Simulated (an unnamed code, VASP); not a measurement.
# BiTeBr at 11 levels of theory: results, times and hardware

The system is a crystal of composition BiTeBr. A run at the G₀W₀@PBE level (3 atoms, 6×6×4 k mesh) needed 3.1 min in the unnamed code, on one NVIDIA H100 GPU and 2 threads of an AMD EPYC 7R13 (Zen 3).

Cell: 3 atoms, space group P3m1, edges of 4.284, 4.284 and 6.610 Å, angles of 90°, 90° and 120°, 35.02 Å³ per atom. Single points, run with the unnamed code. Settings: no spin polarisation.

| Method | Basis | k mesh | Gap (eV) | Pressure (GPa) | Largest force (eV/Å) | Wall time | Hardware | Notes |
| --- | --- | --- | --- | --- | --- | --- | --- | --- |
| PBE | PAW, 420 eV | 12×12×4 | 1.18 | 1.6 | 0.142 | 12 s | 2 threads, Intel Xeon Platinum 8375C (Ice Lake) | also forces, stress and bands on a path |
| r²SCAN | PAW, 500 eV | 12×12×4 | 1.46 | 0.8 | 0.021 | 17 s | 2 threads, Intel Xeon Platinum 8375C (Ice Lake) | also forces, stress and bands on a path |
| HSE06 | PAW, 420 eV | 6×6×4 | 1.71 | 0.4 | 0.174 | 2.0 min | 1 × NVIDIA H100 + 2 threads, AMD EPYC 7R13 (Zen 3) | also forces, stress, bands on a path and fields on a grid |
| PBE0 | PAW, 420 eV | 6×6×4 | 2.29 | 0.3 | 0.181 | 92 s | 1 × NVIDIA H100 + 2 threads, AMD EPYC 7R13 (Zen 3) | also forces, stress and bands on a path |
| G₀W₀@HSE06 | PAW, 420 eV | 6×6×4 | 2.03 | – | – | 6.2 min | 1 × NVIDIA H100 + 2 threads, AMD EPYC 7R13 (Zen 3) | 778 empty bands; screening to 220 eV; contour deformation |
| G₀W₀@PBE | PAW, 420 eV | 6×6×4 | 1.77 | – | – | 3.1 min | 1 × NVIDIA H100 + 2 threads, AMD EPYC 7R13 (Zen 3) | 778 empty bands; screening to 220 eV; contour deformation |
| G₀W₀@PBE0 | PAW, 420 eV | 6×6×4 | 2.19 | – | – | 6.1 min | 1 × NVIDIA H100 + 2 threads, AMD EPYC 7R13 (Zen 3) | 778 empty bands; screening to 220 eV; contour deformation |

No ratio to PBE is drawn for the higher levels, since the runs differ in hardware or settings. The 2.03 eV of G₀W₀@HSE06 is a quasiparticle gap; its starting point has 1.71 eV.

The cell is the same as above. Single points, run with VASP 6.6.1. Settings: no spin polarisation.

| Method | Basis | k mesh | Gap (eV) | Pressure (GPa) | Largest force (eV/Å) | Hardware | Notes |
| --- | --- | --- | --- | --- | --- | --- | --- |
| PBE | PAW (Bi_d, Br, Te), 500 eV | 6×6×2 | 1.17 | 1.6 | 0.150 | 1 MPI rank, Intel Xeon Platinum 8375C (Ice Lake) | also forces and stress |
| r²SCAN+rVV10 | PAW (Bi_d, Br, Te), 550 eV | 6×6×4 | 1.43 | 0.2 | 0.037 | 1 MPI rank, Intel Xeon Platinum 8375C (Ice Lake) | also forces and stress |
| HSE06 | PAW (Bi_d, Br, Te), 400 eV | 6×6×2 | 1.68 | 0.2 | 0.182 | 1 MPI rank, Intel Xeon Platinum 8375C (Ice Lake) | also forces and stress |
| G₀W₀@r²SCAN | PAW (Bi_d_GW, Br_GW, Te_GW), 500 eV | 6×6×2 | 1.82 | – | – | 1 MPI rank, Intel Xeon 6975P-C (Granite Rapids) | 185 bands; screening to 80 eV; PRECFOCK = Fast |

The 1.82 eV of G₀W₀@r²SCAN is a quasiparticle gap; its starting point has 1.45 eV.

Starting cell: 3 atoms, space group P3m1, edges of 4.315, 4.315 and 6.791 Å, angles of 90°, 90° and 120°, 36.50 Å³ per atom. Relaxations at fixed volume, computed with the unnamed code. Settings: a 6×6×4 k mesh; no spin polarisation. Each run used 4 threads of an Arm Neoverse V1.

| Method | Basis | Gap (eV) | Wall time |
| --- | --- | --- | --- |
| BLYP-D3(BJ) | PAW, 420 eV | 1.10 | 9.2 s |
| r²SCAN-D4 | PAW, 500 eV | 1.55 | 19 s |

No cost ratio is given, since the runs differ in settings.

The r²SCAN-D4 run was launched with `dft run input.yaml --threads 4 --pin off --max-ram 8192MiB --backend cpu --events-out ev --progress --plain --runs-dir out`.

Times are wall-clock times, each measured once on a host shared with other jobs, which makes it rough. Other jobs may have used the GPU too. The times of the unnamed code are those of a development build of December 2026. Gaps are read on the k mesh, which can miss the band edges. The results hold for the settings shown, and need not be converged.
